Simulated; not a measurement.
# Timings for C2H6S2W: MP2 and CCSD(T)

C2H6S2W has 11 atoms, and is taken here as neutral and with spin multiplicity 1. A run at the CCSD(T)/def2-SVP level (126 basis functions) took 52 s, on 2 threads of an Intel Xeon at 2.5 GHz (Skylake/Cascade Lake). Every run below took under a minute.

Neighbour distances include: W–S 2.12 Å, W–C 2.11 to 2.15 Å, C–S 1.79 Å, C–C 1.45 Å. Single points, run with an electronic-structure code. Settings: core potential. Each one ran with 2 threads of an Intel Xeon at 2.5 GHz (Skylake/Cascade Lake).

| Method | Basis | Energy (hartree) | Correlation energy (hartree) | Wall time | Notes |
| --- | --- | --- | --- | --- | --- |
| MP2 | def2-TZVPP (286 functions) | −941.90573 | −1.21747 | 35 s | 12 frozen orbitals |
| CCSD(T) | def2-SVP (126 functions) | −941.28561 | −0.98910 | 52 s | 12 frozen orbitals |

No cost ratio is given, since the runs differ in settings.

The CCSD(T)/def2-SVP run was launched with `dft run input.yaml --threads 2 --pin off --max-ram 4350MiB --events-out events.jsonl --progress --plain --runs-dir runs`.

Each time is the wall time of a single run on a host shared with other jobs, which makes it rough. The times of the program are those of a development build of December 2026. Unless noted, its times include a search for a lower state from other starts. Results belong to these settings; their convergence is not shown here.
